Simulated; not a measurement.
# LiAl32As32 at 2 levels of theory: results, times and hardware

The system is a supercell of composition LiAl32As32 with a charge of +1 per cell. A run at the HSE06 level (65 atoms, 1×1×1 shifted k mesh) took 23 s, on one NVIDIA GB200 GPU and 8 threads of an Arm Neoverse V2.

Cell: 65 atoms, edges of 11.348 Å, angles of 90°, 22.48 Å³ per atom. Single point with forces, populations and analysis of states, computed with an electronic-structure code. Settings: plane waves to 420 eV with PAW; a 1×1×1 shifted k mesh; no spin polarisation; symmetry off. HSE06 took 23 s on one NVIDIA GB200 GPU and 8 threads of an Arm Neoverse V2. Result: gap 2.66 eV, largest force 0.055 eV/Å.

Starting cell: 65 atoms, edges of 11.348 Å, angles of 90°, 22.48 Å³ per atom. Its atoms' positions may differ from those above. Relaxation of the atoms, computed with an electronic-structure code. Further output: populations. Settings: plane waves to 420 eV with PAW; a 1×1×1 shifted k mesh; no spin polarisation; symmetry off. PBEsol took 5.2 s on one NVIDIA GB200 GPU and 8 threads of an Arm Neoverse V2. Result: gap 1.93 eV.

The HSE06 run was launched with `dft run in.yaml --threads 8 --pin off --max-ram 118750MiB --runs-dir r --events-out ev --progress --plain --backend cuda --devices 0, --max-vram 170GiB`.

Each time is the wall time of a single run on a shared host, where other jobs can slow it. Other jobs may have used the GPU too. The times of the program are those of a development build of December 2026. Gaps lie between the cell's highest filled and lowest empty level on the k mesh. The results hold for the settings shown, and need not be converged.
